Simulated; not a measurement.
# What HF and r²SCAN cost for CH6GeSi

CH6GeSi has 9 atoms, and is taken here with a charge of +1 and with spin multiplicity 2. A run at the r²SCAN-D4/def2-SVP level (94 basis functions) needed 1.4 s, on 2 threads of an Intel Xeon 6975P-C (Granite Rapids).

Neighbour distances include: Ge–Si 2.80 Å, Ge–C 2.06 Å, Si–C 1.89 Å, Si–H 1.46 Å. No bond of normal length joins CH4GeSi, H and H, which come within 0.82 Å. Single points, run with an electronic-structure code. Settings: unrestricted. Each run used 2 threads of an Intel Xeon 6975P-C (Granite Rapids).

| Method | Basis | Energy (hartree) | Wall time | Notes |
| --- | --- | --- | --- | --- |
| r²SCAN-D4 | def2-SVP (94 functions) | −2407.38804 | 1.4 s | no search from other starts |
| HF | STO-3G (38 functions) | −2377.93738 | 0.50 s |  |

No ratio is drawn from the two times, since the runs differ in settings.

The r²SCAN-D4/def2-SVP run was launched with `dft run input.yaml --threads 2 --pin off --max-ram 4350MiB --events-out events.jsonl --progress --plain --runs-dir runs`.

Each time is the wall time of a single run on a shared host, where other jobs can slow it. The times of the program are those of a development build of December 2026. Unless noted, its times include a search for a lower state from other starts. Results belong to these settings; their convergence is not shown here.
